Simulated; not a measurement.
# Timings for MgSiH2OCl: PBE, CCSD(T) and more

MgSiH2OCl has 6 atoms, and is taken here with a charge of +1 and with spin multiplicity 1. A run at the CCSD(T)/def2-TZVPP level (175 basis functions) finished in 50 s, on 2 threads of an Intel Xeon Platinum 8259CL (Cascade Lake). Every run below took under a minute.

Neighbour distances include: Si–Cl 2.46 Å, Mg–Cl 2.26 Å, Mg–Si 2.57 Å, Si–O 1.81 Å. Single points, computed with an electronic-structure code. Settings: def2-TZVPP (175 functions). Hardware for each run: 2 threads of an Intel Xeon Platinum 8259CL (Cascade Lake).

| Method | Energy (hartree) | Correlation energy (hartree) | HOMO–LUMO gap (eV) | Wall time | Notes |
| --- | --- | --- | --- | --- | --- |
| PBE-D4 | −1025.55283 | – | – | 2.7 s |  |
| r²SCAN-D4 | −1025.97110 | – | – | 4.9 s |  |
| B3LYP-D4 | −1026.15029 | – | – | 3.9 s |  |
| PBE0-D4 | −1025.63307 | – | 3.95 | 3.8 s |  |
| ωB97M-V | −1026.02068 | – | – | 12 s |  |
| CCSD(T) | −1024.76959 | −0.78997 | – | 50 s | 12 frozen orbitals |

On like hardware and at like settings, r²SCAN-D4 took about 1.8 times as long as PBE-D4, ωB97M-V about 4.5 times and CCSD(T) about 19 times.

The CCSD(T) run was launched with `dft run in.yaml --threads 2 --pin off --events-out ev --progress --plain --max-ram 4352MiB`.

Times are wall-clock times, each measured once on a host shared with other jobs, which makes it rough. The program was a development build of December 2026, and later builds may differ in speed. Unless noted, its times include a search for a lower state from other starts. The results hold for the settings shown, and need not be converged.
